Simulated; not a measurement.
# WH3: results and run times by method

WH3 has 4 atoms, and is taken here with a charge of +1 and with spin multiplicity 7, which need not be its ground state. A run at the RPA@PBE/def2-TZVPP level (98 basis functions) finished in 23 s, on one NVIDIA H100 GPU and 2 threads of an AMD EPYC 7R13 (Zen 3).

Neighbour distances: W–H 1.70 to 1.81 Å. Single points, run with an electronic-structure code. Settings: def2-TZVPP (98 functions); unrestricted; core potential.

| Method | Energy (hartree) | Correlation energy (hartree) | Wall time | Hardware | Notes |
| --- | --- | --- | --- | --- | --- |
| PBE | −68.30798 | – | 23 s | 1 × NVIDIA H100 + 2 threads, AMD EPYC 7R13 (Zen 3) |  |
| r²SCAN | −68.32029 | – | 22 s | 1 × NVIDIA H100 + 2 threads, AMD EPYC 7R13 (Zen 3) |  |
| HF | −67.65100 | – | 1.2 s | 1 thread, AMD EPYC 7R13 (Zen 3) |  |
| B3LYP | −68.30222 | – | 12 s | 1 × NVIDIA H100 + 2 threads, AMD EPYC 7R13 (Zen 3) |  |
| PBE0 | −68.26926 | – | 26 s | 1 × NVIDIA H100 + 2 threads, AMD EPYC 7R13 (Zen 3) |  |
| ωB97M-V | −68.16487 | – | 15 s | 1 × NVIDIA H100 + 2 threads, AMD EPYC 7R13 (Zen 3) |  |
| B2PLYP | −68.07172 | – | 20 s | 1 × NVIDIA H100 + 2 threads, AMD EPYC 7R13 (Zen 3) | 4 frozen orbitals |
| RPA@PBE | −67.90614 | −0.29419 | 23 s | 1 × NVIDIA H100 + 2 threads, AMD EPYC 7R13 (Zen 3) | 4 frozen orbitals |

No ratio to PBE is drawn for the higher levels, because of searches for a lower state. A busy host probably lengthened the runs of B2PLYP and RPA@PBE.

The RPA@PBE run was launched with `dft run in.yaml --threads 2 --pin off --events-out ev --progress --plain --max-ram 24576MiB --backend cuda --devices 0, --max-vram 18GiB`.

Times are wall-clock times, each measured once on a host shared with other jobs, which makes it rough. Other jobs may have used the GPU too. The program was a development build of December 2026, and later builds may differ in speed. Unless noted, its times include a search for a lower state from other starts. Results belong to these settings; their convergence is not shown here.
